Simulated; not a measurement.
# HfSn23O48: results and run times by method

The system is a supercell of composition HfSn23O48 with a charge of +1 per cell. A run at the HSE06 level (72 atoms, 1×1×1 shifted k mesh) finished in 66 s, on one NVIDIA GB300 GPU and 8 threads of an Arm Neoverse V2. Every run below took under five minutes.

Cell: 72 atoms, edges of 9.538, 9.538 and 9.636 Å, angles of 90°, 12.18 Å³ per atom. Single point with forces, populations and analysis of states, run with an electronic-structure code. Settings: plane waves to 420 eV with PAW; a 1×1×1 shifted k mesh; spin-polarised; symmetry off. HSE06 took 66 s on one NVIDIA GB300 GPU and 8 threads of an Arm Neoverse V2. Result: gap 0.37 eV, largest force 0.271 eV/Å, net moment 1.00 μB.

At one k point in this cell, the results of HSE06 may be off.

Starting cell: 72 atoms, edges of 9.538, 9.538 and 9.636 Å, angles of 90°, 12.18 Å³ per atom. Its atoms' positions may differ from those above. Relaxation of the atoms, computed with an electronic-structure code. Further output: populations. Settings: plane waves to 420 eV with PAW; a 1×1×1 shifted k mesh; spin-polarised; symmetry off. PBEsol took 5.3 s on one NVIDIA GB200 GPU and 8 threads of an Arm Neoverse V2. Result: gap 0.06 eV, net moment 0.90 μB.

The HSE06 run was launched with `dft run in.yaml --threads 8 --pin off --max-ram 118750MiB --runs-dir r --events-out ev --progress --plain --backend cuda --devices 0,`.

Each time is the wall time of a single run on a host shared with other jobs, which makes it rough. Other jobs may have used the GPU too. The program was a development build of December 2026, and later builds may differ in speed. With spin, its times can include a search for a lower state. Gaps lie between the cell's highest filled and lowest empty level on the k mesh. Some runs may not have reached the lowest state. The results hold for the settings shown, and need not be converged.
